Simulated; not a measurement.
# How long does r²SCAN take for CH6AlMgSi?

CH6AlMgSi has 10 atoms, and is taken here as neutral and with spin multiplicity 2. A run at the r²SCAN-D4/def2-SVP level (98 basis functions) finished in 13 s, on 2 threads of an Intel Xeon at 2.5 GHz (Skylake/Cascade Lake). Every run below took under a minute.

Neighbour distances include: Al–Si 2.51 Å, Mg–Si 2.57 Å, Mg–Al 2.69 Å, Al–C 2.01 Å. Single points, run with an electronic-structure code. Settings: unrestricted. Each one ran with 2 threads of an Intel Xeon at 2.5 GHz (Skylake/Cascade Lake).

| Method | Basis | Energy (hartree) | Wall time | Notes |
| --- | --- | --- | --- | --- |
| r²SCAN-D4 | def2-SVP (98 functions) | −773.21684 | 13 s | no search from other starts |
| HF | STO-3G (38 functions) | −762.44253 | 4.2 s |  |

No ratio is drawn from the two times, since the runs differ in settings.

The r²SCAN-D4/def2-SVP run was launched with `dft run input.yaml --threads 2 --pin off --max-ram 4350MiB --events-out events.jsonl --progress --plain --runs-dir runs`.

Times are wall-clock times, each measured once on a shared host, where other jobs can slow it. The times of the program are those of a development build of December 2026. Unless noted, its times include a search for a lower state from other starts. Results belong to these settings; their convergence is not shown here.
